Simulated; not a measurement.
# What PBE and r²SCAN cost for NiO5

The system is a crystal of composition NiO5. A run at the r²SCAN level (6 atoms, 10×10×8 k mesh) took 1.8 min, on 1 thread of an Intel Xeon 6975P-C (Granite Rapids). Every run below took under five minutes.

Cell: 6 atoms, space group Cmmm, edges of 5.248, 5.248 and 3.970 Å, angles of 90°, 90° and 141°, 11.48 Å³ per atom. Single points with forces, stress and populations, computed with an electronic-structure code. Settings: a 10×10×8 k mesh; spin-polarised. Each one ran with 1 thread of an Intel Xeon 6975P-C (Granite Rapids).
- PBE (plane waves to 420 eV with PAW; also bands on a path, DOS, Bader charges and fields on a grid): 1.7 min; no gap, pressure 0.0 GPa, largest force 0.000 eV/Å, net moment 1.61 μB
- r²SCAN (plane waves to 500 eV with PAW): 1.8 min; no gap, pressure −3.5 GPa, largest force 0.294 eV/Å, net moment 2.03 μB

No cost ratio is given, since the runs differ in settings.

The r²SCAN run was launched with `dft run input.yaml --threads 1 --pin off --max-ram 2560MiB --backend cpu --events-out ev --progress --plain --runs-dir out`.

Times are wall-clock times, each measured once on a host shared with other jobs, which makes it rough. The times of the program are those of a development build of December 2026. With spin, its times can include a search for a lower state. Some runs may not have reached the lowest state. The results hold for the settings shown, and need not be converged.
